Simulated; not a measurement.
# Cu2I2: results and run times by method

Cu2I2 has 4 atoms, and is taken here with a charge of +1 and with spin multiplicity 2. A run at the CCSD(T)/def2-SVP level (114 basis functions) finished in 59 s, on 4 threads of an Arm Neoverse V2, building on an earlier run.

Neighbour distances: Cu–I 2.54 Å, Cu–Cu 2.37 Å. Single points, run with an electronic-structure code. Settings: unrestricted; no search from other starts; core potential; started from an earlier run. Each one ran with 4 threads of an Arm Neoverse V2.
- PBE-D4 (def2-TZVP, 190 functions): 17 s; energy −3875.82692 hartree
- r²SCAN-D4 (def2-TZVP, 190 functions): 54 s; energy −3876.53479 hartree
- PBE0-D4 (def2-TZVP, 190 functions): 65 s; energy −3875.85655 hartree
- CCSD(T) (def2-SVP, 114 functions; 26 frozen orbitals): 59 s; energy −3871.40424 hartree, correlation energy −0.84066 hartree

No ratio to PBE-D4/def2-TZVP is drawn for r²SCAN-D4/def2-TZVP, PBE0-D4/def2-TZVP or CCSD(T)/def2-SVP, because of different settings or a start from an earlier run.

The CCSD(T)/def2-SVP run was launched with `dft run in.yaml --threads 4 --pin off --events-out ev --progress --plain --max-ram 3916MiB`.

Each time is the wall time of a single run on a host shared with other jobs, which makes it rough. The times of the program are those of a development build of December 2026. The results hold for the settings shown, and need not be converged.
